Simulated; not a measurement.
# The cost of calculations on CH4InNO3

CH4InNO3 has 10 atoms, and is taken here with a charge of +1 and with spin multiplicity 2. A run at the CCSD(T)/def2-TZVPP level (261 basis functions) took 32 s, on one NVIDIA H100 GPU and 2 threads of an AMD EPYC 7R13 (Zen 3).

Neighbour distances include: In–O 1.98 Å, In–N 2.00 Å, In–C 2.19 Å, C–O 1.20 to 1.35 Å. Single points, run with an electronic-structure code. Settings: unrestricted; core potential.

| Method | Basis | Energy (hartree) | Correlation energy (hartree) | Wall time | Hardware | Notes |
| --- | --- | --- | --- | --- | --- | --- |
| PBE-D4 | def2-TZVPP (261 functions) | −510.59624 | – | 25 s | 2 threads, AMD EPYC 7R13 (Zen 3) |  |
| r²SCAN-D4 | def2-TZVPP (261 functions) | −510.83596 | – | 41 s | 2 threads, AMD EPYC 7R13 (Zen 3) |  |
| B3LYP-D4 | def2-TZVPP (261 functions) | −510.98914 | – | 39 s | 2 threads, AMD EPYC 7R13 (Zen 3) |  |
| PBE0-D4 | def2-TZVPP (261 functions) | −510.56664 | – | 26 s | 2 threads, AMD EPYC 7R13 (Zen 3) |  |
| ωB97M-V | def2-TZVPP (261 functions) | −510.74876 | – | 96 s | 2 threads, AMD EPYC 7R13 (Zen 3) |  |
| B2PLYP | def2-TZVPP (261 functions) | −510.47150 | – | 57 s | 2 threads, AMD EPYC 7R13 (Zen 3) | 9 frozen orbitals |
| MP2 | def2-QZVPP (487 functions) | −509.90455 | −1.57943 | 29 s | 1 × NVIDIA H100 + 2 threads, AMD EPYC 7R13 (Zen 3) | 9 frozen orbitals |
| CCSD(T) | def2-TZVPP (261 functions) | −509.68220 | −1.37311 | 32 s | 1 × NVIDIA H100 + 2 threads, AMD EPYC 7R13 (Zen 3) | 9 frozen orbitals |

No ratio to PBE-D4/def2-TZVPP is drawn for the higher levels, because of different hardware or settings or searches for a lower state.

The CCSD(T)/def2-TZVPP run was launched with `dft run in.yaml --threads 2 --pin off --events-out ev --progress --plain --max-ram 32768MiB --backend cuda --devices 0, --max-vram 18GiB`.

Times are wall-clock times, each measured once on a host shared with other jobs, which makes it rough. Other jobs may have used the GPU too. The program was a development build of December 2026, and later builds may differ in speed. Unless noted, its times include a search for a lower state from other starts. Results belong to these settings; their convergence is not shown here.
